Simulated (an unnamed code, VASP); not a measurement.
# The cost of calculations on GaAl2As3

The system is an interface cell of composition GaAl2As3. A run at the HSE06 level (6 atoms, 4×4×2 k mesh) needed 29 s in the unnamed code, on one NVIDIA H100 GPU and 2 threads of an AMD EPYC 7R13 (Zen 3).

Cell: 6 atoms, edges of 4.002, 4.002 and 9.823 Å, angles of 90°, 90° and 120°. Single points with forces, populations and analysis of states, computed with the unnamed code. Settings: a 4×4×2 k mesh; no spin polarisation. Each one ran with one NVIDIA H100 GPU and 2 threads of an AMD EPYC 7R13 (Zen 3).
- r²SCAN (plane waves to 500 eV with PAW; also fields on a grid): 12 s; gap 1.64 eV, largest force 0.056 eV/Å
- HSE06 (plane waves to 420 eV with PAW): 29 s; gap 2.04 eV, largest force 0.068 eV/Å

No ratio is drawn from the two times, since the runs differ in settings.

The cell is the same as above. Single points with forces and stress, run with VASP 6.6.1. Settings: no spin polarisation.
- PBEsol (plane waves to 400 eV with PAW (Al, As, Ga_d); 6×6×3 mesh): gap 1.10 eV, largest force 0.013 eV/Å
- r²SCAN (plane waves to 440 eV with PAW (Al, As, Ga_d); 4×4×2 mesh): gap 1.62 eV, largest force 0.072 eV/Å
- HSE06 (plane waves to 400 eV with PAW (Al, As, Ga_d); 4×4×2 mesh): gap 2.05 eV, largest force 0.074 eV/Å

The HSE06 (unnamed code) run was launched with `dft run in.yaml --threads 2 --pin off --max-ram 30400MiB --runs-dir r --events-out ev --progress --plain --backend cuda --devices 0, --max-vram 18GiB`.

Times are wall-clock times, each measured once on a host shared with other jobs, which makes it rough. Other jobs may have used the GPU too. The times of the unnamed code are those of a development build of December 2026. Gaps lie between the cell's highest filled and lowest empty level on the k mesh. The results hold for the settings shown, and need not be converged.
